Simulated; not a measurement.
# B6C at 2 levels of theory: results, times and hardware

The system is a periodic cell of composition B6C. A run at the r²SCAN level (7 atoms, 12×12×6 k mesh) took 14 min, on 1 thread of an Arm Neoverse N1.

Cell: 7 atoms, space group P1, edges of 2.911, 2.912 and 6.103 Å, angles of 83.8°, 81.8° and 75.2°, 7.05 Å³ per atom. Single points with forces and stress, computed with an electronic-structure code. Settings: no spin polarisation. Each one ran with 1 thread of an Arm Neoverse N1.
- PBE (plane waves to 420 eV with PAW; 8×8×4 mesh): 25 s; no gap, pressure 0.0 GPa, largest force 0.022 eV/Å
- r²SCAN (plane waves to 500 eV with PAW; 12×12×6 mesh; also bands on a path, DOS, Bader charges, populations and fields on a grid): 14 min; no gap, pressure −1.1 GPa, largest force 0.131 eV/Å

No ratio is drawn from the two times, since the runs differ in settings.

The r²SCAN run was launched with `dft run input.yaml --threads 1 --pin off --max-ram 2560MiB --backend cpu --events-out ev --progress --plain --runs-dir out`.

Each time is the wall time of a single run on a host shared with other jobs, which makes it rough. The program was a development build of December 2026, and later builds may differ in speed. Results belong to these settings; their convergence is not shown here.
